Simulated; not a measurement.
# The cost of calculations on CH4BBrO

CH4BBrO has 8 atoms, and is taken here with a charge of +1 and with spin multiplicity 2. A run at the HSE06-D3(BJ)-ATM/cc-pVDZ level (89 basis functions) finished in 6.5 s, on 2 threads of an Arm Neoverse V2.

Neighbour distances include: C–Br 2.26 Å, B–Br 2.18 Å, C–O 1.32 Å, B–C 1.55 Å. Single points, computed with an electronic-structure code. Hardware for each run: 2 threads of an Arm Neoverse V2.
- BLYP-D4 (cc-pVDZ, 89 functions; restricted open-shell; also forces): 5.5 s; energy −2714.32708 hartree
- HSE06-D3(BJ)-ATM (cc-pVDZ, 89 functions; unrestricted): 6.5 s; energy −2713.87088 hartree
- revPBE0-D3(BJ)-ATM (pcseg-2, 189 functions; restricted open-shell; also forces): 17 s; energy −2714.22206 hartree

No ratio to BLYP-D4/cc-pVDZ is drawn for HSE06-D3(BJ)-ATM/cc-pVDZ or revPBE0-D3(BJ)-ATM/pcseg-2, since the runs differ in settings.

The HSE06-D3(BJ)-ATM/cc-pVDZ run was launched with `dft run in.yaml --threads 2 --pin off --events-out ev --progress --plain --max-ram 4352MiB`.

Times are wall-clock times, each measured once on a shared host, where other jobs can slow it. The program was a development build of December 2026, and later builds may differ in speed. Unless noted, its times include a search for a lower state from other starts. Results belong to these settings; their convergence is not shown here.
